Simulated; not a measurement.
# Timings for CaGeNH2F: HF and r²SCAN

CaGeNH2F has 6 atoms, and is taken here as neutral and with spin multiplicity 1. A run at the r²SCAN-D4/def2-SVP level (94 basis functions) finished in 2.3 s, on 2 threads of an Arm Neoverse V1. Every run below took under ten seconds.

Neighbour distances include: Ca–Ge 3.66 Å, Ge–N 1.64 Å, Ca–F 1.86 Å, Ca–N 2.43 Å. Single points, computed with an electronic-structure code. Each run used 2 threads of an Arm Neoverse V1.
- r²SCAN-D4 (def2-SVP, 94 functions; no search from other starts): 2.3 s; energy −2909.82804 hartree
- HF (STO-3G, 43 functions): 0.24 s; energy −2874.46286 hartree

No cost ratio is given, since the runs differ in settings.

The r²SCAN-D4/def2-SVP run was launched with `dft run input.yaml --threads 2 --pin off --max-ram 4350MiB --events-out events.jsonl --progress --plain --runs-dir runs`.

Each time is the wall time of a single run on a shared host, where other jobs can slow it. The program was a development build of December 2026, and later builds may differ in speed. Unless noted, its times include a search for a lower state from other starts. The results hold for the settings shown, and need not be converged.
